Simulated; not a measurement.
# What PBE and CCSDT(Q) cost for CHPSi

CHPSi has 4 atoms, and is taken here as neutral and with spin multiplicity 1. A run at the CCSDT(Q)/cc-pVDZ level (55 basis functions) finished in 1.7 min, on 1 thread of an Arm Neoverse V1. Every run below took under five minutes.

Neighbour distances: C–P 1.64 Å, Si–C 1.70 Å, P–H 1.44 Å. Single points, computed with an electronic-structure code.

| Method | Basis | Energy (hartree) | Correlation energy (hartree) | Dipole (D) | Wall time | Hardware | Notes |
| --- | --- | --- | --- | --- | --- | --- | --- |
| PBE | cc-pVDZ (55 functions) | −669.07841 | – | – | 5.5 s | 1 thread, Arm Neoverse V1 | unrestricted |
| B97M-V | cc-pVDZ (55 functions) | −669.27684 | – | – | 23 s | 1 thread, Arm Neoverse V1 | unrestricted |
| r²SCAN | cc-pVDZ (55 functions) | −669.35122 | – | 0.59 | 16 s | 1 thread, Arm Neoverse V1 | unrestricted; also forces |
| HF | cc-pVDZ (55 functions) | −668.00525 | – | – | 3.7 s | 1 thread, Arm Neoverse V1 | unrestricted |
| B3LYP | cc-pVDZ (55 functions) | −669.46912 | – | – | 2.6 s | 1 thread, Arm Neoverse V1 | unrestricted |
| HSE06 | cc-pVDZ (55 functions) | −669.11380 | – | – | 6.5 s | 1 thread, Arm Neoverse V1 | unrestricted |
| PBE0 | cc-pVDZ (55 functions) | −669.12850 | – | 0.47 | 4.0 s | 1 thread, Arm Neoverse V1 | unrestricted; also forces |
| B2PLYP | cc-pVDZ (55 functions) | −669.13614 | – | – | 7.5 s | 1 thread, Arm Neoverse V1 | 11 frozen orbitals; unrestricted |
| MP2 | 6-31G (37 functions) | −668.07859 | −0.19819 | – | 0.33 s | 1 thread, Arm Neoverse V1 | 11 frozen orbitals |
| RPA@PBE | cc-pVDZ (55 functions) | −668.51561 | −0.54480 | – | 8.5 s | 1 thread, Arm Neoverse V1 | 11 frozen orbitals; unrestricted |
| MRCISD+Q(8,8) | cc-pVDZ (55 functions) | −668.36706 | – | – | 14 s | 1 thread, Arm Neoverse V1 | frozen core |
| CCSD(T) | cc-pVTZ (112 functions) | −668.47508 | −0.43358 | – | 18 s | 1 × NVIDIA H100 + 2 threads, AMD EPYC 7R13 (Zen 3) | 11 frozen orbitals; unrestricted |
| CCSDT(Q) | cc-pVDZ (55 functions) | −668.37229 | −0.36704 | – | 1.7 min | 1 thread, Arm Neoverse V1 | 11 frozen orbitals; unrestricted |

No ratio to PBE/cc-pVDZ is drawn for the higher levels, because of different hardware or settings or searches for a lower state. ⟨S²⟩ of the unrestricted determinant reaches 0.73, against 0.00 for a pure spin state. The T1 diagnostic reaches 0.096, so coupled cluster is less dependable here than usual. A busy host probably lengthened the run of CCSD(T)/cc-pVTZ.

The CCSDT(Q)/cc-pVDZ run was launched with `dft run in.yaml --threads 1 --pin off --events-out ev --progress --plain --max-ram 2393MiB`.

Times are wall-clock times, each measured once on a shared host, where other jobs can slow it. Other jobs may have used the GPU too. The times of the program are those of a development build of December 2026. Unless noted, its times include a search for a lower state from other starts. Results belong to these settings; their convergence is not shown here.
